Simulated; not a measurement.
# Timings for CHClFSi: PBE, CCSD(T) and more

CHClFSi (SMILES [CH-]=[Si](F)Cl) has 5 atoms, and is taken here with a charge of −1 and with spin multiplicity 1. A run at the CCSD(T)/def2-SVPD level (102 basis functions) finished in 22 s, on 1 thread of an Intel Xeon at 2.5 GHz (Skylake/Cascade Lake). Every run below took under a minute.

Neighbour distances at the start: Si–Cl 2.17 Å, Si–F 1.68 Å, Si–C 1.72 Å, C–H 1.11 Å. Geometry optimisations, computed with an electronic-structure code. Settings: def2-SVP (69 functions). Each run used 1 thread of an Arm Neoverse V2.
- PBE-D4 (no search from other starts): 7.3 s; energy −887.44764 hartree
- PBE0: 21 s; energy −887.50345 hartree

No ratio is drawn from the two times, since the runs differ in settings.

Another geometry was used too. Neighbour distances: Si–Cl 2.22 Å, Si–F 1.67 Å, Si–C 1.69 Å, C–H 1.11 Å. Single points, computed with an electronic-structure code. Each run used 1 thread of an Intel Xeon at 2.5 GHz (Skylake/Cascade Lake).
- MP2 (def2-TZVPPD, 193 functions; 12 frozen orbitals): 15 s; energy −887.15395 hartree, correlation energy −0.74534 hartree
- CCSD(T) (def2-SVPD, 102 functions; 12 frozen orbitals): 22 s; energy −886.63706 hartree, correlation energy −0.64858 hartree

No cost ratio is given, since the runs differ in settings.

Another geometry was used too. Neighbour distances: Si–Cl 2.27 Å, Si–F 1.64 Å, Si–C 1.71 Å, C–H 1.10 Å. Single point, run with an electronic-structure code. Settings: def2-SVPD (102 functions); no search from other starts. r²SCAN-D4 took 4.5 s on 1 thread of an Intel Xeon at 2.5 GHz (Skylake/Cascade Lake). Result: energy −887.84147 hartree.

The CCSD(T)/def2-SVPD run was launched with `dft run input.yaml --threads 1 --pin off --max-ram 2610MiB --events-out events.jsonl --progress --plain --runs-dir runs`.

Each time is the wall time of a single run on a host shared with other jobs, which makes it rough. The times of the program are those of a development build of December 2026. Unless noted, its times include a search for a lower state from other starts. Results belong to these settings; their convergence is not shown here.
